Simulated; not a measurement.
What HF and r²SCAN cost for BGeSiH5

BGeSiH5 has 8 atoms, and is taken here as neutral and with spin multiplicity 1. A run at the r²SCAN-D4/def2-SVP level (89 basis functions) needed 1.4 s, on 2 threads of an Arm Neoverse V2. Every run below took under ten seconds.

Neighbour distances: B–Si 1.98 Å, Ge–H 1.68 Å, B–H 1.19 to 1.26 Å. No bond of normal length joins BSiH3 and GeH2, which come within 2.06 Å. Single points, run with an electronic-structure code. Hardware for each run: 2 threads of an Arm Neoverse V2.

Method     Basis                    Energy (hartree)  Wall time  Notes
r²SCAN-D4  def2-SVP (89 functions)  −2393.79096       1.4 s      no search from other starts
HF         STO-3G (37 functions)    −2364.44058       0.14 s

No ratio is drawn from the two times, since the runs differ in settings.

The r²SCAN-D4/def2-SVP run was launched with:
    dft run input.yaml --threads 2 --pin off --max-ram 4350MiB --events-out events.jsonl --progress --plain --runs-dir runs

Each time is the wall time of a single run on a host shared with other jobs, which makes it rough. The times of the program are those of a development build of December 2026. Unless noted, its times include a search for a lower state from other starts. Results belong to these settings; their convergence is not shown here.
